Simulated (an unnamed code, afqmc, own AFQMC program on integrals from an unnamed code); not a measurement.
Timings for C2H4Br2Si: PBE, CCSD(T) and more

C2H4Br2Si has 9 atoms, and is taken here as neutral and with spin multiplicity 3, which need not be its ground state. A run at the CCSD(T)/def2-TZVPP level (256 basis functions) finished in 31 s in the unnamed code, on one NVIDIA H100 GPU and 1 thread of an AMD EPYC 7R13 (Zen 3).

Neighbour distances include: Si–Br 2.22 Å, Si–C 1.85 Å, C–C 1.34 Å, Si–H 1.49 Å. The geometry need not be a minimum. Single points, computed with the unnamed code. Settings: unrestricted. Each run used one NVIDIA H100 GPU and 1 thread of an AMD EPYC 7R13 (Zen 3).

Method   Basis                       Energy (hartree)  Correlation energy (hartree)  Wall time  Notes
PBE      def2-TZVP (219 functions)   −5515.35452       –                             10 s
r²SCAN   def2-TZVP (219 functions)   −5516.29332       –                             8.0 s
B3LYP    def2-TZVP (219 functions)   −5516.46464       –                             4.5 s
PBE0     def2-TZVP (219 functions)   −5515.57756       –                             5.5 s
ωB97M-V  def2-TZVP (219 functions)   −5516.03619       –                             11 s
B2PLYP   def2-TZVP (219 functions)   −5515.34969       –                             12 s       35 frozen orbitals
MP2      def2-QZVPP (482 functions)  −5512.72729       −0.77629                      19 s       35 frozen orbitals
CCSD(T)  def2-TZVPP (256 functions)  −5512.64597       −0.80620                      31 s       35 frozen orbitals

No ratio to PBE/def2-TZVP is drawn for the higher levels, because of different settings or searches for a lower state.

The geometry is the same as above. Single point, run with afqmc (an in-house AFQMC program). Settings: def2-SVP (130 functions); unrestricted; 30 correlated electrons; integrals made beforehand. AFQMC/CISD (phaseless, with the CISD trial state; statistical error 0.31 millihartree) result: energy −5511.64237 hartree.

The CCSD(T)/def2-TZVPP run was launched with:
    dft run in.yaml --threads 1 --pin off --events-out ev --progress --plain --max-ram 16896MiB --backend cuda --devices 0, --max-vram 18GiB

Times are wall-clock times, each measured once on a shared host, where other jobs can slow it. Other jobs may have used the GPU too. The unnamed code was a development build of December 2026, and later builds may differ in speed. Unless noted, its times include a search for a lower state from other starts. Results belong to these settings; their convergence is not shown here.
